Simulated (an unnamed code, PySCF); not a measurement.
# C4H4FN3: results and run times by method

C4H4FN3 (SMILES C=Cn1cnnc1F) has 12 atoms, and is taken here as neutral and with spin multiplicity 1.

Neighbour distances include: C–F 1.32 Å, N–N 1.35 Å, C–N 1.29 to 1.39 Å, C–C 1.32 Å. Single points, computed with the unnamed code. Each one ran with 4 threads of an Arm Neoverse V1.
- r²SCAN-D4 (def2-SVP, 132 functions; no search from other starts): 1.8 s; energy −418.33546 hartree
- HF (STO-3G, 44 functions): 0.18 s; energy −411.12471 hartree

No cost ratio is given, since the runs differ in settings.

Neighbour distances include: C–F 1.32 Å, N–N 1.35 Å, C–N 1.29 to 1.39 Å, C–C 1.32 Å. NMR calculation with field gradients, computed with PySCF 2.14.0 (with in-house routines). Settings: pcSseg-1 (156 functions); density fitting; PBE0. Result: mean C shielding 51.9 ppm, mean H shielding 25.25 ppm, HOMO–LUMO gap 6.50 eV.

The r²SCAN-D4/def2-SVP run was launched with `dft run input.yaml --threads 4 --pin off --max-ram 7830MiB --events-out events.jsonl --progress --plain --runs-dir runs`.

Each time is the wall time of a single run on a shared host, where other jobs can slow it. The unnamed code was a development build of December 2026, and later builds may differ in speed. Unless noted, its times include a search for a lower state from other starts. Results belong to these settings; their convergence is not shown here.
